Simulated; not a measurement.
CH4CuGaSi: results and run times by method

CH4CuGaSi has 8 atoms, and is taken here as neutral and with spin multiplicity 1. A run at the r²SCAN-D4/def2-SVP level (115 basis functions) finished in 1.5 s, on 2 threads of an Intel Xeon 6975P-C (Granite Rapids). Every run below took under ten seconds.

Neighbour distances include: Cu–Si 2.24 Å, Ga–C 2.15 Å, Si–C 1.76 Å, Cu–H 1.56 Å. No bond of normal length joins CH2CuGaSi, H and H, which come within 0.80 Å. Single points, run with an electronic-structure code. Hardware for each run: 2 threads of an Intel Xeon 6975P-C (Granite Rapids).

Method     Basis                     Energy (hartree)  HOMO–LUMO gap (eV)  Wall time  Notes
r²SCAN-D4  def2-SVP (115 functions)  −3894.57753       1.78                1.5 s      no search from other starts
HF         STO-3G (54 functions)     −3846.26463       –                   3.0 s

No ratio is drawn from the two times, since the runs differ in settings.

The r²SCAN-D4/def2-SVP run was launched with:
    dft run input.yaml --threads 2 --pin off --max-ram 4350MiB --events-out events.jsonl --progress --plain --runs-dir runs

Each time is the wall time of a single run on a host shared with other jobs, which makes it rough. The program was a development build of December 2026, and later builds may differ in speed. Unless noted, its times include a search for a lower state from other starts. Results belong to these settings; their convergence is not shown here.
